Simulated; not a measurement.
What HF and r²SCAN cost for C3H8ClGaO

C3H8ClGaO has 14 atoms, and is taken here as neutral and with spin multiplicity 1. A run at the r²SCAN-D4/def2-SVP level (146 basis functions) took 4.5 s, on 2 threads of an Arm Neoverse V1. Every run below took under ten seconds.

Neighbour distances include: Ga–Cl 2.55 Å, Ga–O 1.73 Å, Ga–C 2.02 to 2.05 Å, C–Cl 1.82 Å. Single points, computed with an electronic-structure code. Hardware for each run: 2 threads of an Arm Neoverse V1.

Method     Basis                     Energy (hartree)  HOMO–LUMO gap (eV)  Wall time  Notes
r²SCAN-D4  def2-SVP (146 functions)  −2578.72984       5.33                4.5 s      no search from other starts
HF         STO-3G (55 functions)     −2546.19208       –                   0.46 s

No ratio is drawn from the two times, since the runs differ in settings.

The r²SCAN-D4/def2-SVP run was launched with:
    dft run input.yaml --threads 2 --pin off --max-ram 5220MiB --events-out events.jsonl --progress --plain --runs-dir runs

Times are wall-clock times, each measured once on a shared host, where other jobs can slow it. The program was a development build of December 2026, and later builds may differ in speed. Unless noted, its times include a search for a lower state from other starts. Results belong to these settings; their convergence is not shown here.
